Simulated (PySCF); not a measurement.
# What r²SCAN and CAM-B3LYP cost for PrH2

PrH2 has 3 atoms, and is taken here with a charge of +2 and with spin multiplicity 1. A run at the CAM-B3LYP level (40 basis functions) needed 0.90 s in PySCF, on 2 threads of an Arm Neoverse V2, building on an earlier run. Every run below took under ten seconds.

Neighbour distances: Pr–H 1.86 Å. Single points with forces, computed with PySCF 2.14.0. Settings: Pr lcecp-2-SVP with ECP47, H def2-SVP (40 functions); density fitting; one f electron in the core, outside the multiplicity; started from an earlier run. Hardware for each run: 2 threads of an Arm Neoverse V2.

| Method | Energy (hartree) | HOMO–LUMO gap (eV) | Wall time |
| --- | --- | --- | --- |
| r²SCAN | −39.60561 | 3.31 | 0.90 s |
| CAM-B3LYP | −39.53998 | 7.32 | 0.90 s |

No ratio is drawn from the two times, because of a start from an earlier run.

The CAM-B3LYP run was launched with `OMP_NUM_THREADS=2 python run.py`.

Times are wall-clock times, each measured once on a shared host, where other jobs can slow it. The results hold for the settings shown, and need not be converged.
